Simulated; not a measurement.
How long does PBE0 take for Na2Li?

Na2Li has 3 atoms, and is taken here with a charge of −1 and with spin multiplicity 3, which need not be its ground state. A run at the PBE0/def2-TZVPD level (87 basis functions) needed 1.6 s, on 4 threads of an Arm Neoverse V1. Every run below took under ten seconds.

Neighbour distances: Na–Na 3.31 Å, Na–Li 2.99 Å. Single points, run with an electronic-structure code. Settings: def2-TZVPD (87 functions); unrestricted; no search from other starts. Hardware for each run: 4 threads of an Arm Neoverse V1.

Method  Energy (hartree)  Wall time  Notes
PBE     −331.85409        1.1 s      started from an earlier run
r²SCAN  −332.03535        2.8 s      started from an earlier run
PBE0    −331.88496        1.6 s

No ratio to PBE is drawn for r²SCAN or PBE0, because of different settings or a start from an earlier run. The highest filled level lies above zero in at least one run, where the extra charge is then held only by the finite basis.

The PBE0 run was launched with:
    dft run in.yaml --threads 4 --pin off --events-out ev --progress --plain --max-ram 3916MiB

Times are wall-clock times, each measured once on a host shared with other jobs, which makes it rough. The times of the program are those of a development build of December 2026. Results belong to these settings; their convergence is not shown here.
